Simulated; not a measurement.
# Timings for In17P15: PBE, HSE06 and more

The system is a supercell of composition In17P15. A run at the HSE06 level (32 atoms, 1×1×1 shifted k mesh) took 47 s, on 8 threads of an Intel Xeon 6975P-C (Granite Rapids), building on an earlier run. Every run below took under a minute.

Cell: 32 atoms, edges of 10.233 Å, angles of 109.5°, 25.78 Å³ per atom. Single points with forces, run with an electronic-structure code. Settings: a 1×1×1 shifted k mesh; no spin polarisation. Each one ran with 8 threads of an Intel Xeon 6975P-C (Granite Rapids).

| Method | Basis | Gap (eV) | Largest force (eV/Å) | Wall time | Notes |
| --- | --- | --- | --- | --- | --- |
| PBE | PAW (an earlier set), 550 eV | 0.26 | 0.019 | 4.9 s |  |
| r²SCAN | PAW (an earlier set), 500 eV | 0.34 | 0.049 | 6.2 s |  |
| HSE06 | PAW (an earlier set), 420 eV | – | 0.087 | 47 s | started from an earlier run; also populations and analysis of states |

No ratio to PBE is drawn for r²SCAN or HSE06, since the runs differ in settings. At one k point in this cell, the results of HSE06 may be off.

The HSE06 run was launched with `dft run input.yaml --threads 8 --pin off --max-ram 18841MiB --backend cpu --events-out ev --progress --plain --runs-dir out`.

Each time is the wall time of a single run on a shared host, where other jobs can slow it. The program was a development build of December 2026, and later builds may differ in speed. Gaps lie between the cell's highest filled and lowest empty level on the k mesh. The 1×1×1 mesh is coarse, and a denser one would cost more. The results hold for the settings shown, and need not be converged.
